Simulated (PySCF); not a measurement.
The cost of calculations on C4H6ClFS

C4H6ClFS (SMILES C=C(Cl)SC(C)F) has 13 atoms, and is taken here as neutral and with spin multiplicity 1. An NMR calculation at the PBE0/pcSseg-1 level (163 basis functions) took 34 s in PySCF, on 1 thread of an Arm Neoverse N1. Every run below took under a minute.

Neighbour distances include: C–Cl 1.76 Å, C–S 1.83 to 1.88 Å, C–F 1.37 Å, C–C 1.30 to 1.55 Å. TDDFT calculation with polarisability, run with PySCF 2.14.0 (with in-house routines). Settings: def2-SVPD (205 functions); density fitting. ωB97X-D (5 singlets and 2 triplets) took 57 s on 1 thread of an Arm Neoverse N1. Result: lowest singlet excitation 5.26 eV, HOMO–LUMO gap 10.19 eV.

The geometry is the same as above. NMR calculation with field gradients, computed with PySCF 2.14.0 (with in-house routines). Settings: pcSseg-1 (163 functions); density fitting. PBE0 took 34 s on 1 thread of an Arm Neoverse N1. Result: mean C shielding 84.2 ppm, mean H shielding 27.20 ppm, HOMO–LUMO gap 6.68 eV.

Each time is the wall time of a single run on a host shared with other jobs, which makes it rough. The results hold for the settings shown, and need not be converged.
